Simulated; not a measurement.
# RuN: results and run times by method

The system is a crystal of composition RuN. A run at the r²SCAN+U level (2 atoms, 7×7×7 k mesh) finished in 7.0 s, on 2 threads of an Intel Xeon Platinum 8488C (Sapphire Rapids). Every run below took under ten seconds.

Cell: 2 atoms, space group Pm-3m, edges of 2.684 Å, angles of 90°, 9.67 Å³ per atom. Single points with forces and stress, run with an electronic-structure code.

| Method | Basis | k mesh | Gap (eV) | Pressure (GPa) | Net moment (μB) | Wall time | Hardware | Notes |
| --- | --- | --- | --- | --- | --- | --- | --- | --- |
| LDA+U | PAW, 420 eV | 7×7×7 | none | −23.8 | – | 0.44 s | 2 threads, AMD EPYC 9R45 (Zen 5) | U = 4 eV on Ru; no spin polarisation; also populations |
| PBE | PAW, 420 eV | 10×10×10 | none | −3.5 | – | 1.1 s | 1 thread, Intel Xeon at 2.3 GHz | no spin polarisation; also fields on a grid |
| r²SCAN+U | PAW, 500 eV | 7×7×7 | none | 34.7 | 2.18 | 7.0 s | 2 threads, Intel Xeon Platinum 8488C (Sapphire Rapids) | U = 6 eV on Ru; spin-polarised |

No ratio to PBE is drawn for r²SCAN+U, since the runs differ in hardware and settings.

The r²SCAN+U run was launched with `dft run input.yaml --threads 2 --pin off --max-ram 5632MiB --backend cpu --events-out ev --progress --plain --runs-dir out`.

Each time is the wall time of a single run on a host shared with other jobs, which makes it rough. The times of the program are those of a development build of December 2026. With spin, its times can include a search for a lower state. Some runs may not have reached the lowest state. Results belong to these settings; their convergence is not shown here.
